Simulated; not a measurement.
# Timings for C15H14S5: PBE, RPA@PBE and more

C15H14S5 (SMILES Cc1cc(-c2sc(-c3sc(S)cc3C)cc2C)sc1S) has 34 atoms, and is taken here as neutral and with spin multiplicity 1. A run at the RPA@PBE/def2-SVP level (370 basis functions) finished in 4.1 s, on one NVIDIA H100 GPU and 2 threads of an AMD EPYC 7R13 (Zen 3), building on an earlier run.

Neighbour distances: C–S 1.74 to 1.76 Å, C–C 1.38 to 1.50 Å, S–H 1.36 Å, C–H 1.09 to 1.10 Å. Single points, computed with an electronic-structure code. Settings: no search from other starts. Each one ran with one NVIDIA H100 GPU and 2 threads of an AMD EPYC 7R13 (Zen 3).

| Method | Basis | Energy (hartree) | Correlation energy (hartree) | HOMO–LUMO gap (eV) | Wall time | Notes |
| --- | --- | --- | --- | --- | --- | --- |
| PBE-D4 | def2-SVP (370 functions) | −2568.41475 | – | 2.23 | 3.2 s | started from an earlier run |
| r²SCAN-D4 | def2-TZVP (734 functions) | −2570.81355 | – | 2.33 | 7.5 s | density fitting; started from an earlier run |
| HF | 6-31G (228 functions) | −2563.24968 | – | 8.29 | 1.8 s |  |
| B3LYP | def2-SVPD (547 functions) | −2570.06505 | – | – | 2.5 s | density fitting |
| PBE0-D4 | def2-SVP (370 functions) | −2568.62477 | – | 3.67 | 4.7 s | started from an earlier run |
| MP2 | def2-SVP (370 functions) | −2565.39239 | −2.67295 | – | 2.9 s | 40 frozen orbitals; started from an earlier run |
| RPA@PBE | def2-SVP (370 functions) | −2566.74134 | −4.17658 | – | 4.1 s | 40 frozen orbitals; started from an earlier run |

No ratio to PBE-D4/def2-SVP is drawn for the higher levels, because of different settings or a start from an earlier run.

The RPA@PBE/def2-SVP run was launched with `dft run in.yaml --threads 2 --pin off --events-out ev --progress --plain --max-ram 22528MiB --backend cuda --devices 0, --max-vram 18GiB`.

Each time is the wall time of a single run on a shared host, where other jobs can slow it. Other jobs may have used the GPU too. The times of the program are those of a development build of December 2026. The results hold for the settings shown, and need not be converged.
